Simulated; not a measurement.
# C3H3Si: results and run times by method

C3H3Si (SMILES C1=C[Si]=C1) has 7 atoms, and is taken here as neutral and with spin multiplicity 2. A run at the r²SCAN-D4/def2-SVP level (75 basis functions) finished in 4.2 s, on 2 threads of an Intel Xeon at 2.5 GHz (Skylake/Cascade Lake). Every run below took under ten seconds.

Neighbour distances: Si–C 1.93 Å, C–C 1.39 Å, C–H 1.08 to 1.09 Å. Single points, run with an electronic-structure code. Settings: unrestricted. Each one ran with 2 threads of an Intel Xeon at 2.5 GHz (Skylake/Cascade Lake).

| Method | Basis | Energy (hartree) | Wall time | Notes |
| --- | --- | --- | --- | --- |
| r²SCAN-D4 | def2-SVP (75 functions) | −405.19944 | 4.2 s | no search from other starts |
| HF | STO-3G (27 functions) | −399.43215 | 0.81 s |  |

No cost ratio is given, since the runs differ in settings. ⟨S²⟩ of the unrestricted determinant reaches 1.05, against 0.75 for a pure spin state.

The r²SCAN-D4/def2-SVP run was launched with `dft run input.yaml --threads 2 --pin off --max-ram 4350MiB --events-out events.jsonl --progress --plain --runs-dir runs`.

Each time is the wall time of a single run on a shared host, where other jobs can slow it. The times of the program are those of a development build of December 2026. Unless noted, its times include a search for a lower state from other starts. The results hold for the settings shown, and need not be converged.
